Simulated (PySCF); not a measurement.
# How long does PBE0 take for C4H8S2Se?

C4H8S2Se (SMILES [SeH]C1CSCSC1) has 15 atoms, and is taken here as neutral and with spin multiplicity 1. An NMR calculation at the PBE0/pcSseg-1 level (197 basis functions) finished in 17 s in PySCF, on 1 thread of an AMD EPYC 9B45 (Zen 5). Every run below took under a minute.

Neighbour distances include: C–Se 2.01 Å, C–S 1.81 to 1.82 Å, C–C 1.51 Å, Se–H 1.45 Å. NMR calculations, run with PySCF 2.14.0 (with in-house routines). Settings: pcSseg-1 (197 functions); density fitting. Hardware for each run: 1 thread of an AMD EPYC 9B45 (Zen 5).

| Method | Mean C shielding (ppm) | Mean H shielding (ppm) | HOMO–LUMO gap (eV) | Wall time | Notes |
| --- | --- | --- | --- | --- | --- |
| LC-ωPBE | 151.8 | 28.64 | 11.31 | 18 s | continuum solvent, methanol |
| PBE0 | 141.6 | 28.59 | 6.13 | 17 s |  |

No ratio is drawn from the two times, since the runs differ in settings.

Each time is the wall time of a single run on a host shared with other jobs, which makes it rough. Results belong to these settings; their convergence is not shown here.
